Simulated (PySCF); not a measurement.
# How long does PBE0 take for C7H9NO?

C7H9NO (SMILES C=CC(C)=C(C#N)OC) has 18 atoms, and is taken here as neutral and with spin multiplicity 1. An NMR calculation at the PBE0/pcSseg-1 level (198 basis functions) took 33 s in PySCF, on 1 thread of an Intel Xeon Platinum 8488C (Sapphire Rapids).

Neighbour distances: C–O 1.37 to 1.41 Å, C–N 1.15 Å, C–C 1.33 to 1.50 Å, C–H 1.08 to 1.09 Å. NMR calculations with field gradients, computed with PySCF 2.14.0 (with in-house routines). Settings: density fitting. Hardware for each run: 1 thread of an Intel Xeon Platinum 8488C (Sapphire Rapids).

| Method | Basis | Mean C shielding (ppm) | Mean H shielding (ppm) | HOMO–LUMO gap (eV) | Wall time | Notes |
| --- | --- | --- | --- | --- | --- | --- |
| BHandHLYP | 6-31G-J (144 functions) | 87.0 | 28.94 | 6.62 | 23 s |  |
| PBE0 | pcSseg-1 (198 functions) | 82.5 | 27.58 | 4.70 | 33 s | also a triplet excitation |

No cost ratio is given, since the runs differ in settings.

Times are wall-clock times, each measured once on a shared host, where other jobs can slow it. Results belong to these settings; their convergence is not shown here.
